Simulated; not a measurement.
# The cost of calculations on BSiH3F2

BSiH3F2 has 7 atoms, and is taken here as neutral and with spin multiplicity 1. A run at the CCSD(T)/def2-TZVPP level (177 basis functions) needed 16 s, on 2 threads of an AMD EPYC 9R45 (Zen 5). Every run below took under a minute.

Neighbour distances: Si–F 1.65 Å, B–Si 2.03 Å, F–H 0.93 Å, B–H 1.20 Å. No bond of normal length joins BSiH2F and HF, which come within 2.14 Å. Single points, run with an electronic-structure code. Settings: def2-TZVPP (177 functions). Each one ran with 2 threads of an AMD EPYC 9R45 (Zen 5).

| Method | Energy (hartree) | Correlation energy (hartree) | HOMO–LUMO gap (eV) | Wall time | Notes |
| --- | --- | --- | --- | --- | --- |
| PBE-D4 | −515.52173 | – | – | 0.65 s |  |
| r²SCAN-D4 | −515.77093 | – | – | 1.1 s |  |
| B3LYP-D4 | −515.94198 | – | – | 0.90 s |  |
| PBE0-D4 | −515.55239 | – | 3.51 | 0.90 s |  |
| ωB97M-V | −515.81961 | – | – | 2.9 s |  |
| CCSD(T) | −515.09040 | −0.77363 | – | 16 s | 8 frozen orbitals |

At the same numerical settings on the same kind of machine, ωB97M-V took about 2.6 times as long as r²SCAN-D4, and CCSD(T) about 15 times. No ratio to r²SCAN-D4 is drawn for B3LYP-D4 or PBE0-D4, because of a very short run.

The CCSD(T) run was launched with `dft run in.yaml --threads 2 --pin off --events-out ev --progress --plain --max-ram 4352MiB`.

Each time is the wall time of a single run on a shared host, where other jobs can slow it. The program was a development build of December 2026, and later builds may differ in speed. Unless noted, its times include a search for a lower state from other starts. Results belong to these settings; their convergence is not shown here.
